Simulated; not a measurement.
# Timings for K2MgCl4: PBEsol and r²SCAN

The system is a crystal of composition K2MgCl4. A relaxation of cell and atoms at the r²SCAN+rVV10 level (7 atoms, 4×4×6 k mesh) took 19 s, on 4 threads of an Intel Xeon 6975P-C (Granite Rapids).

Starting cell: 7 atoms, space group P4/mmm, edges of 7.262, 7.262 and 4.005 Å, angles of 90°, 30.17 Å³ per atom. Relaxation of cell and atoms, run with an electronic-structure code. Settings: plane waves to 500 eV with PAW; a 4×4×6 k mesh; no spin polarisation. r²SCAN+rVV10 took 19 s on 4 threads of an Intel Xeon 6975P-C (Granite Rapids). Result: relaxed volume 29.70 Å³/atom, gap 4.21 eV.

Starting cell: 7 atoms, space group P1, edges of 7.321, 7.333 and 3.945 Å, angles of 90.5°, 90.7° and 89.9°, 30.26 Å³ per atom. Relaxation of cell and atoms, run with an electronic-structure code. Settings: plane waves to 420 eV with PAW; a 4×4×4 k mesh; no spin polarisation. PBEsol took 63 s on 4 threads of an Intel Xeon 6975P-C (Granite Rapids). Result: relaxed volume 30.74 Å³/atom, gap 4.76 eV.

The r²SCAN+rVV10 run was launched with `dft run input.yaml --threads 4 --pin off --max-ram 4608MiB --backend cpu --events-out ev --progress --plain --runs-dir out`.

Each time is the wall time of a single run on a shared host, where other jobs can slow it. The program was a development build of December 2026, and later builds may differ in speed. Gaps are read on the k mesh, which can miss the band edges. The results hold for the settings shown, and need not be converged.
